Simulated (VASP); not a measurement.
# How long does r²SCAN take for Mo3Fe?

The system is a crystal of composition Mo3Fe. A relaxation of cell and atoms at the r²SCAN level (4 atoms, 4×4×4 k mesh) took 8.2 min in VASP, with 1 MPI rank on an Intel Xeon Platinum 8488C (Sapphire Rapids). Every run below took under ten minutes.

Starting cell: 4 atoms, space group Pm-3m, edges of 3.776 Å, angles of 90°, 13.45 Å³ per atom. Relaxations of cell and atoms, computed with VASP 6.6.1. Further output: populations. Settings: plane waves to 600 eV with PAW (Fe, Mo_sv); a 4×4×4 k mesh; spin-polarised. Each run used 1 MPI rank on an Intel Xeon Platinum 8488C (Sapphire Rapids).

| Method | Relaxed volume (Å³/atom) | Gap (eV) | Net moment (μB) | Wall time |
| --- | --- | --- | --- | --- |
| PBE | 14.78 | none | 1.38 | 3.7 min |
| r²SCAN | 14.41 | none | 0.00 | 8.2 min |

No cost ratio is given, since the runs differ in settings. The time of r²SCAN includes a first step with PBE, which took 37 s.

Each step of the r²SCAN run was launched with `mpirun -np 1 vasp_std > vasp.out`.

Times are wall-clock times, each measured once on a shared host, where other jobs can slow it. Some runs may not have reached the lowest state. Results belong to these settings; their convergence is not shown here.
